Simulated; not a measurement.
# C6H10MnO6: results and run times by method

C6H10MnO6 has 23 atoms, and is taken here with a charge of −1 and with spin multiplicity 5, which need not be its ground state. A run at the PBE0-D4/def2-TZVP level (477 basis functions) finished in 47 s, on 8 threads of an Arm Neoverse V1.

Neighbour distances include: Mn–O 2.05 to 2.16 Å, C–O 1.26 to 1.27 Å, C–C 1.40 to 1.41 Å, O–H 0.97 to 1.01 Å. No bond of normal length joins C6H8MnO5 and H2O, which come within 1.63 Å. Single points, run with an electronic-structure code. Settings: def2-TZVP (477 functions); unrestricted; no search from other starts. Each run used 8 threads of an Arm Neoverse V1.
- PBE-D4 (started from an earlier run): 15 s; energy −1836.47646 hartree
- r²SCAN-D4 (started from an earlier run): 32 s; energy −1837.09982 hartree
- PBE0-D4: 47 s; energy −1836.49005 hartree

No ratio to PBE-D4 is drawn for r²SCAN-D4 or PBE0-D4, because of different settings or a start from an earlier run. The highest filled level lies above zero in at least one run, where the extra charge is then held only by the finite basis. ⟨S²⟩ of the unrestricted determinant reaches 6.91, against 6.00 for a pure spin state.

The PBE0-D4 run was launched with `dft run in.yaml --threads 8 --pin off --events-out ev --progress --plain --max-ram 19148MiB`.

Each time is the wall time of a single run on a shared host, where other jobs can slow it. The times of the program are those of a development build of December 2026. Results belong to these settings; their convergence is not shown here.
